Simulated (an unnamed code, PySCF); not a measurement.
# What RPA@PBE cost for C2HAlBrF

C2HAlBrF (SMILES C#[C][Al]([F])[Br]) has 6 atoms, and is taken here as neutral and with spin multiplicity 1. A run at the RPA@PBE/def2-QZVPP level (360 basis functions) finished in 24 s in the unnamed code, on 2 threads of an Arm Neoverse V2.

Neighbour distances include: Al–Br 2.25 Å, Al–F 1.65 Å, Al–C 1.92 Å, C–C 1.21 Å. Single point, run with the unnamed code. Settings: def2-QZVPP (360 functions). RPA@PBE (17 frozen orbitals) took 24 s on 2 threads of an Arm Neoverse V2. Result: energy −2992.09745 hartree, correlation energy −1.81478 hartree.

Neighbour distances include: Al–Br 2.25 Å, Al–F 1.65 Å, Al–C 1.92 Å, C–C 1.21 Å. NMR calculation with field gradients, computed with PySCF 2.14.0 (with in-house routines). Settings: pcSseg-1 (121 functions); density fitting; PBE0. Result: mean C shielding 90.2 ppm, mean H shielding 29.94 ppm, HOMO–LUMO gap 7.01 eV.

The RPA@PBE/def2-QZVPP run was launched with `dft run input.yaml --threads 2 --pin off --max-ram 5400MiB --backend cpu --events-out ev --progress --plain --runs-dir out`.

Each time is the wall time of a single run on a shared host, where other jobs can slow it. The times of the unnamed code are those of a development build of December 2026. Unless noted, its times include a search for a lower state from other starts. Results belong to these settings; their convergence is not shown here.
